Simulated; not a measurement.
# Timings for Si2NH7S2: r²SCAN, CCSD(T) and more

Si2NH7S2 (SMILES [SiH3]N[SiH](S)S) has 12 atoms, and is taken here as neutral and with spin multiplicity 1. A run at the CCSD(T)/def2-SVP level (121 basis functions) took 15 s, on 2 threads of an Arm Neoverse V1. Every run below took under a minute.

Neighbour distances include: Si–S 2.16 Å, Si–N 1.73 to 1.76 Å, S–H 1.35 Å, Si–H 1.49 Å. Single points, computed with an electronic-structure code. Each run used 2 threads of an Arm Neoverse V1.

| Method | Basis | Energy (hartree) | Correlation energy (hartree) | Wall time | Notes |
| --- | --- | --- | --- | --- | --- |
| MP2 | def2-TZVPP (297 functions) | −1432.46331 | −0.81565 | 12 s | 21 frozen orbitals |
| CCSD(T) | def2-SVP (121 functions) | −1431.81005 | −0.71904 | 15 s | 21 frozen orbitals |

No cost ratio is given, since the runs differ in settings.

Another geometry was used too. Neighbour distances include: Si–S 2.15 Å, Si–N 1.72 to 1.75 Å, S–H 1.32 Å, Si–H 1.45 to 1.46 Å. Single point, computed with an electronic-structure code. Settings: def2-SVP (121 functions); no search from other starts. r²SCAN-D4 took 3.6 s on 2 threads of an Arm Neoverse V1. Result: energy −1433.82227 hartree, HOMO–LUMO gap 5.99 eV.

The CCSD(T)/def2-SVP run was launched with `dft run input.yaml --threads 2 --pin off --max-ram 5220MiB --events-out events.jsonl --progress --plain --runs-dir runs`.

Each time is the wall time of a single run on a shared host, where other jobs can slow it. The times of the program are those of a development build of December 2026. Unless noted, its times include a search for a lower state from other starts. The results hold for the settings shown, and need not be converged.
